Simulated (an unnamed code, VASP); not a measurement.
# Timings for HgZn3: PBE and r²SCAN

The system is a crystal of composition HgZn3. A run at the r²SCAN level (4 atoms, 2×8×8 k mesh) finished in 2.4 min in VASP, with 1 MPI rank on an Intel Xeon 6975P-C (Granite Rapids).

Starting cell: 4 atoms, space group Amm2, edges of 10.480, 2.863 and 2.863 Å, angles of 60.2°, 90° and 90°, 18.64 Å³ per atom. Relaxation of cell and atoms, run with the unnamed code. Settings: plane waves to 420 eV with PAW; a 6×18×18 k mesh; no spin polarisation; PBE. Result: relaxed volume 17.98 Å³/atom, no gap.

The cell is the same as at the start above. Single point with forces and stress, run with VASP 6.6.1. Settings: plane waves to 550 eV with PAW (Hg, Zn); a 2×8×8 k mesh; no spin polarisation. r²SCAN took 2.4 min with 1 MPI rank on an Intel Xeon 6975P-C (Granite Rapids). Result: no gap, pressure −3.6 GPa, largest force 0.153 eV/Å.

The time of r²SCAN includes a first step with PBE, which took 34 s.

Each step of the r²SCAN run was launched with `mpirun -np 1 vasp_std > vasp.out`.

Each time is the wall time of a single run on a shared host, where other jobs can slow it. The results hold for the settings shown, and need not be converged.
